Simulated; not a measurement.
# What PBE and B3LYP cost for C2H2MgO

C2H2MgO has 6 atoms, and is taken here as neutral and with spin multiplicity 1. A run at the B3LYP-D4/def2-TZVPP level (153 basis functions) took 6.0 s, on 2 threads of an Arm Neoverse N1. Every run below took under a minute.

Neighbour distances: Mg–O 1.77 Å, Mg–C 2.09 Å, C–C 1.29 Å, C–H 1.09 Å. Single points, run with an electronic-structure code. Settings: def2-TZVPP (153 functions). Each one ran with 2 threads of an Arm Neoverse N1.

| Method | Energy (hartree) | HOMO–LUMO gap (eV) | Wall time |
| --- | --- | --- | --- |
| PBE-D4 | −352.31644 | – | 8.0 s |
| r²SCAN-D4 | −352.49634 | – | 16 s |
| B3LYP-D4 | −352.63170 | – | 6.0 s |
| PBE0-D4 | −352.30475 | 1.21 | 4.8 s |
| ωB97M-V | −352.51121 | – | 32 s |

With matching settings and hardware, r²SCAN-D4 took about 2.0 times as long as PBE-D4, and ωB97M-V about 3.9 times.

The B3LYP-D4 run was launched with `dft run in.yaml --threads 2 --pin off --events-out ev --progress --plain --max-ram 4352MiB`.

Each time is the wall time of a single run on a host shared with other jobs, which makes it rough. The times of the program are those of a development build of December 2026. Unless noted, its times include a search for a lower state from other starts. The results hold for the settings shown, and need not be converged.
